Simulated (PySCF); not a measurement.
C5H6F3PSe at 2 levels of theory: results, times and hardware

C5H6F3PSe (SMILES C=CP1(=[Se])CC1C(F)(F)F) has 16 atoms, and is taken here as neutral and with spin multiplicity 1. An NMR calculation at the PBE0/pcSseg-1 level (231 basis functions) finished in 44 s in PySCF, on 1 thread of an Arm Neoverse V2.

Neighbour distances include: P–Se 2.08 Å, C–P 1.80 to 1.83 Å, C–F 1.33 to 1.34 Å, C–C 1.33 to 1.53 Å. NMR calculations, computed with PySCF 2.14.0 (with in-house routines). Settings: pcSseg-1 (231 functions); density fitting. Each run used 1 thread of an Arm Neoverse V2.

Method  Mean C shielding (ppm)  Mean H shielding (ppm)  HOMO–LUMO gap (eV)  Wall time  Notes
KT2     97.1                    27.43                   2.99                54 s
PBE0    93.2                    26.92                   5.45                44 s       continuum solvent, dimethylsulfoxide

No ratio is drawn from the two times, since the runs differ in settings.

Times are wall-clock times, each measured once on a host shared with other jobs, which makes it rough. Results belong to these settings; their convergence is not shown here.
